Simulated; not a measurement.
# Timings for PtN: PBE, CCSDT(Q) and more

PtN has 2 atoms, and is taken here with a charge of +1 and with spin multiplicity 5, which need not be its ground state. A run at the CCSDT(Q)/def2-TZVPP level (87 basis functions) took 27 s, on one NVIDIA H100 GPU and 2 threads of an AMD EPYC 7R13 (Zen 3). Every run below took under a minute.

Neighbour distances: Pt–N 1.76 Å. Single points, run with an electronic-structure code. Settings: def2-TZVPP (87 functions); unrestricted; core potential.

| Method | Energy (hartree) | Correlation energy (hartree) | Wall time | Hardware | Notes |
| --- | --- | --- | --- | --- | --- |
| BLYP | −173.58969 | – | 7.5 s | 1 thread, AMD EPYC 7R13 (Zen 3) |  |
| PBE | −173.58759 | – | 7.0 s | 1 thread, AMD EPYC 7R13 (Zen 3) |  |
| r²SCAN | −173.63602 | – | 6.5 s | 1 thread, AMD EPYC 7R13 (Zen 3) | also forces |
| HF | −172.49798 | – | 4.6 s | 1 thread, AMD EPYC 7R13 (Zen 3) |  |
| B3LYP | −173.64331 | – | 2.3 s | 1 thread, AMD EPYC 7R13 (Zen 3) |  |
| PBE0 | −173.53517 | – | 2.1 s | 1 thread, AMD EPYC 7R13 (Zen 3) | also forces |
| ωB97M-V | −173.49373 | – | 8.5 s | 1 thread, AMD EPYC 7R13 (Zen 3) | also forces |
| B2PLYP | −173.35394 | – | 4.1 s | 1 thread, AMD EPYC 7R13 (Zen 3) | 5 frozen orbitals |
| RPA@PBE | −173.11631 | −0.67316 | 9.0 s | 1 thread, AMD EPYC 7R13 (Zen 3) | 5 frozen orbitals |
| CCSD(T) | −172.94158 | −0.44359 | 6.5 s | 1 × NVIDIA H100 + 2 threads, AMD EPYC 7R13 (Zen 3) | 5 frozen orbitals; also forces |
| CCSDT(Q) | −172.94360 | −0.44562 | 27 s | 1 × NVIDIA H100 + 2 threads, AMD EPYC 7R13 (Zen 3) | 5 frozen orbitals |

No ratio to PBE is drawn for the higher levels, because of different hardware or settings or searches for a lower state. CCSDT(Q) lies 2.02 millihartree below CCSD(T). The T1 diagnostic reaches 0.049, so coupled cluster is less dependable here than usual.

The CCSDT(Q) run was launched with `dft run in.yaml --threads 2 --pin off --events-out ev --progress --plain --max-ram 16896MiB --backend cuda --devices 0, --max-vram 18GiB`.

Each time is the wall time of a single run on a shared host, where other jobs can slow it. Other jobs may have used the GPU too. The times of the program are those of a development build of December 2026. Unless noted, its times include a search for a lower state from other starts. The results hold for the settings shown, and need not be converged.
